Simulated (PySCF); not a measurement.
The cost of calculations on AlSiNH8O

AlSiNH8O (SMILES [NH3+][AlH2-][O][SiH3]) has 12 atoms, and is taken here as neutral and with spin multiplicity 1. An NMR calculation at the B3LYP/pcSseg-2 level (270 basis functions) finished in 30 s in PySCF, on 1 thread of an Arm Neoverse V1. Every run below took under a minute.

Neighbour distances include: Si–O 1.63 Å, Al–O 1.74 Å, Al–N 2.06 Å, Si–H 1.50 Å. NMR calculations, run with PySCF 2.14.0 (with in-house routines). Settings: pcSseg-2 (270 functions); density fitting.

Method  Mean H shielding (ppm)  HOMO–LUMO gap (eV)  Wall time  Hardware
KT2     27.42                   4.72                41 s       1 thread, Arm Neoverse V1
PBE     27.42                   4.65                39 s       1 thread, Arm Neoverse V1
B3LYP   27.76                   6.21                30 s       1 thread, Arm Neoverse V1
PBE0    27.58                   6.72                29 s       1 thread, Arm Neoverse V2

At the same numerical settings on the same kind of machine, B3LYP took about 0.77 times as long as PBE. A ratio under one can come from fewer iterations or a quieter host. No ratio to PBE is drawn for PBE0, since the runs differ in hardware.

Each time is the wall time of a single run on a host shared with other jobs, which makes it rough. Results belong to these settings; their convergence is not shown here.
